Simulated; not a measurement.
What PBE and r²SCAN cost for HfTa

The system is a crystal of composition HfTa. A run at the r²SCAN level (2 atoms, 6×6×3 k mesh) finished in 5.9 s, on 2 threads of an Arm Neoverse V1.

Cell: 2 atoms, space group Cmmm, edges of 2.948, 2.948 and 4.848 Å, angles of 90°, 90° and 109°, 19.92 Å³ per atom. Single points with forces, stress and bands on a path, computed with an electronic-structure code. Settings: a 6×6×3 k mesh; no spin polarisation. Hardware for each run: 2 threads of an Arm Neoverse V1.

Method  Basis        Gap (eV)  Pressure (GPa)  Wall time
PBE     PAW, 420 eV  none      0.7             2.7 s
RPBE    PAW, 420 eV  none      3.9             2.8 s
r²SCAN  PAW, 500 eV  none      −0.6            5.9 s

No ratio to PBE is drawn for r²SCAN, since the runs differ in settings.

The r²SCAN run was launched with:
    dft run input.yaml --threads 2 --pin off --max-ram 5632MiB --backend cpu --events-out ev --progress --plain --runs-dir out

Each time is the wall time of a single run on a host shared with other jobs, which makes it rough. The program was a development build of December 2026, and later builds may differ in speed. The results hold for the settings shown, and need not be converged.
